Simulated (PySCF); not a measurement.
# Timings for BiSF: ωB97X and TPSSh

BiSF has 3 atoms, and is taken here as neutral and with spin multiplicity 1. A run at the TPSSh level (58 basis functions) took 1.6 s in PySCF, on 2 threads of an Intel Xeon 6975P-C (Granite Rapids), building on an earlier run.

Neighbour distances: Bi–S 2.30 Å, Bi–F 2.05 Å. Single points with forces, run with PySCF 2.14.0. Settings: Bi def2-SVP with ECP60, S def2-SVP, F def2-SVP (58 functions); density fitting; started from an earlier run. Each one ran with 2 threads of an Intel Xeon 6975P-C (Granite Rapids).
- TPSSh: 1.6 s; energy −712.44191 hartree, HOMO–LUMO gap 2.68 eV, dipole 4.06 D
- ωB97X: 1.4 s; energy −712.49454 hartree, HOMO–LUMO gap 7.69 eV, dipole 4.45 D

No ratio is drawn from the two times, because of a start from an earlier run.

The TPSSh run was launched with `OMP_NUM_THREADS=2 python run.py`.

Times are wall-clock times, each measured once on a shared host, where other jobs can slow it. The results hold for the settings shown, and need not be converged.
